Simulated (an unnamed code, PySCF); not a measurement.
# C6H8P2: results and run times by method

C6H8P2 (SMILES Cc1ccpc(C)p1) has 16 atoms, and is taken here as neutral and with spin multiplicity 1. A run at the CCSD(T)/def2-SVP level (160 basis functions) needed 46 s in the unnamed code, on 4 threads of an Arm Neoverse V2.

Neighbour distances: C–P 1.74 to 1.75 Å, C–C 1.39 to 1.52 Å, C–H 1.10 Å. Single points, run with the unnamed code. Hardware for each run: 4 threads of an Arm Neoverse V2.

| Method | Basis | Energy (hartree) | Correlation energy (hartree) | Wall time | Notes |
| --- | --- | --- | --- | --- | --- |
| MP2 | def2-TZVPP (382 functions) | −914.69133 | −1.28275 | 14 s | 16 frozen orbitals |
| CCSD(T) | def2-SVP (160 functions) | −914.08014 | −1.15920 | 46 s | 16 frozen orbitals |

No cost ratio is given, since the runs differ in settings.

Another geometry was used too. Neighbour distances: C–P 1.73 to 1.75 Å, C–C 1.38 to 1.51 Å, C–H 1.08 to 1.09 Å. TDDFT calculation with polarisability, run with PySCF 2.14.0 (with in-house routines). Settings: def2-SVPD (232 functions); density fitting; PBE0 (6 singlets and 2 triplets). Result: lowest singlet excitation 4.05 eV, HOMO–LUMO gap 5.07 eV.

Neighbour distances: C–P 1.73 to 1.75 Å, C–C 1.38 to 1.51 Å, C–H 1.08 to 1.09 Å. Single point, run with the unnamed code. Settings: def2-SVP (160 functions); no search from other starts. r²SCAN-D4 took 2.1 s on 4 threads of an Arm Neoverse V2. Result: energy −915.56971 hartree.

The CCSD(T)/def2-SVP run was launched with `dft run input.yaml --threads 4 --pin off --max-ram 7830MiB --events-out events.jsonl --progress --plain --runs-dir runs`.

Each time is the wall time of a single run on a host shared with other jobs, which makes it rough. The unnamed code was a development build of December 2026, and later builds may differ in speed. Unless noted, its times include a search for a lower state from other starts. Results belong to these settings; their convergence is not shown here.
